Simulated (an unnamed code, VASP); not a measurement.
# Timings for HgSiTe3: r²SCAN

The system is a crystal of composition HgSiTe3. A relaxation of cell and atoms at the r²SCAN+rVV10 level (5 atoms, 4×4×4 k mesh) needed 9.8 min in VASP, with 1 MPI rank on an AMD EPYC (Zen 5).

Starting cell: 5 atoms, space group Pm-3m, edges of 5.470 Å, angles of 90°, 32.74 Å³ per atom. Relaxation of cell and atoms, run with VASP 6.6.1. Settings: plane waves to 550 eV with PAW (Hg, Si, Te); a 4×4×4 k mesh; no spin polarisation. r²SCAN+rVV10 took 9.8 min with 1 MPI rank on an AMD EPYC (Zen 5). Result: relaxed volume 33.95 Å³/atom, no gap.

The time of r²SCAN+rVV10 includes a first relaxation with PBE, which took 78 s.

Starting cell: 5 atoms, space group Pm-3m, edges of 5.581 Å, angles of 90°, 34.76 Å³ per atom. Relaxation of cell and atoms, run with the unnamed code. Settings: plane waves to 420 eV with PAW; a 4×4×4 k mesh; no spin polarisation; PBEsol. Result: relaxed volume 32.74 Å³/atom, no gap.

Each step of the r²SCAN+rVV10 run was launched with `mpirun -np 1 vasp_std > vasp.out`.

Times are wall-clock times, each measured once on a host shared with other jobs, which makes it rough. Results belong to these settings; their convergence is not shown here.
